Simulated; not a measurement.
# Timings for InSiH4OCl: LDA, CCSD(T) and more

InSiH4OCl (SMILES [SiH3][O][InH][Cl]) has 8 atoms, and is taken here as neutral and with spin multiplicity 1. A run at the CCSD(T)/def2-TZVPP level (221 basis functions) took 1.7 min, on 4 threads of an Arm Neoverse V2. Every run below took under five minutes.

Neighbour distances include: In–Cl 2.32 Å, In–O 1.96 Å, Si–O 1.63 Å, In–H 1.69 Å. Single points, computed with an electronic-structure code. Settings: core potential. Each one ran with 4 threads of an Arm Neoverse V2.

| Method | Basis | Energy (hartree) | Correlation energy (hartree) | HOMO–LUMO gap (eV) | Dipole (D) | Wall time | Notes |
| --- | --- | --- | --- | --- | --- | --- | --- |
| LDA | def2-TZVPP (221 functions) | −1014.07368 | – | 4.36 | – | 1.0 s |  |
| BLYP-D4 | def2-TZVPP (221 functions) | −1017.55710 | – | 4.46 | – | 2.0 s |  |
| B97M-V | def2-TZVPP (221 functions) | −1017.40119 | – | 5.00 | – | 7.5 s |  |
| r²SCAN-D4 | def2-TZVPP (221 functions) | −1017.59062 | – | 5.13 | 2.62 | 4.0 s | also forces |
| HSE06-D4 | def2-TZVPP (221 functions) | −1017.23745 | – | 5.95 | – | 3.0 s |  |
| LC-ωPBE | def2-TZVPP (221 functions) | −1017.38272 | – | 11.42 | – | 2.2 s |  |
| PBE0-D4 | def2-TZVPP (221 functions) | −1017.25708 | – | 6.71 | – | 2.6 s |  |
| B2PLYP | def2-TZVPP (221 functions) | −1017.09911 | – | – | – | 4.6 s | 15 frozen orbitals |
| MP2 | def2-QZVPP (399 functions) | −1016.10404 | −1.07129 | – | – | 18 s | 15 frozen orbitals |
| RPA@PBE | def2-TZVPP (221 functions) | −1016.26507 | −1.33022 | – | – | 6.0 s | 15 frozen orbitals |
| CCSD(T) | def2-TZVPP (221 functions) | −1015.90225 | −0.89739 | – | – | 1.7 min | 15 frozen orbitals |

At the same numerical settings on the same kind of machine, PBE0-D4/def2-TZVPP took about 2.6 times as long as LDA/def2-TZVPP, B2PLYP/def2-TZVPP about 4.6 times and CCSD(T)/def2-TZVPP about 100 times. No ratio to LDA/def2-TZVPP is drawn for r²SCAN-D4/def2-TZVPP, MP2/def2-QZVPP or RPA@PBE/def2-TZVPP, because of different settings or possibly different loads on the hosts.

The CCSD(T)/def2-TZVPP run was launched with `dft run in.yaml --threads 4 --pin off --events-out ev --progress --plain --max-ram 10444MiB`.

Each time is the wall time of a single run on a host shared with other jobs, which makes it rough. The program was a development build of December 2026, and later builds may differ in speed. Unless noted, its times include a search for a lower state from other starts. Results belong to these settings; their convergence is not shown here.
